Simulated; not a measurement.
Timings for Co2PbN2: PBE and r²SCAN

The system is a crystal of composition Co2PbN2. A run at the r²SCAN level (5 atoms, 12×12×6 k mesh) finished in 28 s, on 1 thread of an Arm Neoverse V2.

Cell: 5 atoms, space group P-3m1, edges of 3.262, 3.262 and 7.080 Å, angles of 90°, 90° and 120°, 13.05 Å³ per atom. Single points with forces and stress, run with an electronic-structure code. Settings: a 12×12×6 k mesh; no spin polarisation. Each run used 1 thread of an Arm Neoverse V2.

Method  Basis        Gap (eV)  Pressure (GPa)  Largest force (eV/Å)  Wall time  Notes
PBE     PAW, 420 eV  none      −0.5            0.121                 11 s       also fields on a grid
r²SCAN  PAW, 500 eV  none      −4.5            0.469                 28 s

No cost ratio is given, since the runs differ in settings.

The r²SCAN run was launched with:
    dft run input.yaml --threads 1 --pin off --max-ram 2560MiB --backend cpu --events-out ev --progress --plain --runs-dir out

Times are wall-clock times, each measured once on a shared host, where other jobs can slow it. The times of the program are those of a development build of December 2026. Results belong to these settings; their convergence is not shown here.
